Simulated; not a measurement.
Timings for C4H4O3: r²SCAN and PBE0

C4H4O3 (SMILES O=CC1OC1C=O) has 11 atoms, and is taken here as neutral and with spin multiplicity 3, which need not be its ground state. A run at the PBE0/def2-SVPD level (181 basis functions) finished in 12 s, on 2 threads of an Intel Xeon at 2.7 GHz.

Neighbour distances: C–O 1.20 to 1.41 Å, C–C 1.49 to 1.50 Å, C–H 1.10 to 1.12 Å. Single point, run with an electronic-structure code. Settings: def2-SVPD (181 functions); unrestricted. PBE0 took 12 s on 2 threads of an Intel Xeon at 2.7 GHz. Result: energy −379.62803 hartree.

Another geometry was used too. Neighbour distances: C–O 1.20 to 1.39 Å, C–C 1.49 Å, C–H 1.09 to 1.11 Å. Single point, run with an electronic-structure code. Settings: def2-SVP (118 functions); unrestricted; no search from other starts. r²SCAN-D4 took 6.0 s on 2 threads of an Intel Xeon at 2.7 GHz. Result: energy −379.81969 hartree.

The PBE0/def2-SVPD run was launched with:
    dft run input.yaml --threads 2 --pin off --max-ram 5220MiB --events-out events.jsonl --progress --plain --runs-dir runs

Times are wall-clock times, each measured once on a shared host, where other jobs can slow it. The times of the program are those of a development build of December 2026. Unless noted, its times include a search for a lower state from other starts. Results belong to these settings; their convergence is not shown here.
